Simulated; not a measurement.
# The cost of calculations on C7H5MoNO2S

C7H5MoNO2S has 17 atoms, and is taken here with a charge of +1 and with spin multiplicity 2. A run at the PBE-QIDH/def2-TZVP level (417 basis functions) needed 11 s, on one NVIDIA H100 GPU and 2 threads of an AMD EPYC 7R13 (Zen 3), building on an earlier run. Every run below took under a minute.

Neighbour distances include: Mo–N 1.82 Å, Mo–C 1.98 to 2.41 Å, N–S 1.57 Å, C–O 1.17 Å. Single points, run with an electronic-structure code. Settings: def2-TZVP (417 functions); unrestricted; no search from other starts; density fitting; core potential. Each run used one NVIDIA H100 GPU and 2 threads of an AMD EPYC 7R13 (Zen 3).

| Method | Energy (hartree) | Wall time | Notes |
| --- | --- | --- | --- |
| PBE-D4 | −940.72535 | 6.5 s | started from an earlier run |
| revPBE-D4 | −941.31282 | 10 s | started from an earlier run |
| r²SCAN-D4 | −941.14564 | 10 s | started from an earlier run |
| CAM-B3LYP-D4 | −941.09530 | 6.5 s | started from an earlier run |
| PBE0-D4 | −940.68602 | 8.5 s |  |
| PBE-QIDH | −940.40769 | 11 s | 15 frozen orbitals; started from an earlier run |

No ratio to PBE-D4 is drawn for the higher levels, because of different settings or a start from an earlier run. ⟨S²⟩ of the unrestricted determinant reaches 1.14, against 0.75 for a pure spin state.

The PBE-QIDH run was launched with `dft run in.yaml --threads 2 --pin off --events-out ev --progress --plain --max-ram 22528MiB --backend cuda --devices 0, --max-vram 18GiB`.

Each time is the wall time of a single run on a host shared with other jobs, which makes it rough. Other jobs may have used the GPU too. The times of the program are those of a development build of December 2026. The results hold for the settings shown, and need not be converged.
